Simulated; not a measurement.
# TiH3O3Br: results and run times by method

TiH3O3Br has 8 atoms, and is taken here as neutral and with spin multiplicity 1. A run at the r²SCAN-D4/def2-SVP level (120 basis functions) finished in 3.9 s, on 2 threads of an Arm Neoverse V2. Every run below took under ten seconds.

Neighbour distances include: Ti–Br 2.40 Å, Ti–O 1.68 to 2.17 Å, O–O 1.42 Å, Ti–H 1.59 Å. Single points, run with an electronic-structure code. Each run used 2 threads of an Arm Neoverse V2.
- r²SCAN-D4 (def2-SVP, 120 functions; no search from other starts): 3.9 s; energy −3650.41977 hartree, HOMO–LUMO gap 3.75 eV
- HF (STO-3G, 54 functions): 0.42 s; energy −3607.96726 hartree

No ratio is drawn from the two times, since the runs differ in settings.

The r²SCAN-D4/def2-SVP run was launched with `dft run input.yaml --threads 2 --pin off --max-ram 5220MiB --events-out events.jsonl --progress --plain --runs-dir runs`.

Each time is the wall time of a single run on a shared host, where other jobs can slow it. The times of the program are those of a development build of December 2026. Unless noted, its times include a search for a lower state from other starts. The results hold for the settings shown, and need not be converged.
